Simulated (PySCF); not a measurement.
# C3H5FOSi: results and run times by method

C3H5FOSi (SMILES O=C[SiH]1CC1F) has 11 atoms, and is taken here as neutral and with spin multiplicity 1. An NMR calculation at the B3LYP/pcSseg-2 level (293 basis functions) finished in 57 s in PySCF, on 1 thread of an Arm Neoverse N1.

Neighbour distances include: Si–C 1.88 to 1.90 Å, C–F 1.36 Å, C–O 1.20 Å, C–C 1.51 Å. NMR calculations, run with PySCF 2.14.0 (with in-house routines). Settings: pcSseg-2 (293 functions); density fitting.

| Method | Mean C shielding (ppm) | Mean H shielding (ppm) | HOMO–LUMO gap (eV) | Wall time | Hardware |
| --- | --- | --- | --- | --- | --- |
| BLYP | 61.9 | 26.55 | 2.90 | 77 s | 1 thread, Arm Neoverse N1 |
| PBE | 66.0 | 26.29 | 2.85 | 77 s | 1 thread, Arm Neoverse N1 |
| B3LYP | 67.8 | 26.70 | 4.84 | 57 s | 1 thread, Arm Neoverse N1 |
| PBE0 | 73.2 | 26.53 | 5.28 | 37 s | 1 thread, Arm Neoverse V2 |

At the same numerical settings on the same kind of machine, B3LYP took about 0.74 times as long as PBE. A ratio under one can come from fewer iterations or a quieter host. No ratio to PBE is drawn for PBE0, since the runs differ in hardware.

Times are wall-clock times, each measured once on a host shared with other jobs, which makes it rough. The results hold for the settings shown, and need not be converged.
